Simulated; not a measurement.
# The cost of calculations on Ru34In

The system is a supercell of composition Ru34In. A run at the r²SCAN level (35 atoms, 2×2×2 k mesh) finished in 13 s, on one NVIDIA H100 GPU and 2 threads of an AMD EPYC 7R13 (Zen 3). Every run below took under a minute.

Cell: 35 atoms, edges of 8.168, 8.168 and 8.574 Å, angles of 90°, 90° and 120°, 14.15 Å³ per atom. Single points with forces, run with an electronic-structure code. Settings: a 2×2×2 k mesh; no spin polarisation. Each run used one NVIDIA H100 GPU and 2 threads of an AMD EPYC 7R13 (Zen 3).

| Method | Basis | Gap (eV) | Largest force (eV/Å) | Wall time |
| --- | --- | --- | --- | --- |
| LDA | PAW (an earlier set), 420 eV | none | 0.235 | 11 s |
| PBEsol | PAW (an earlier set), 420 eV | none | 0.145 | 13 s |
| r²SCAN | PAW (an earlier set), 500 eV | none | 0.116 | 13 s |

No ratio to LDA is drawn for r²SCAN, since the runs differ in settings.

Each time is the wall time of a single run on a host shared with other jobs, which makes it rough. Other jobs may have used the GPU too. The program was a development build of December 2026, and later builds may differ in speed. The results hold for the settings shown, and need not be converged.
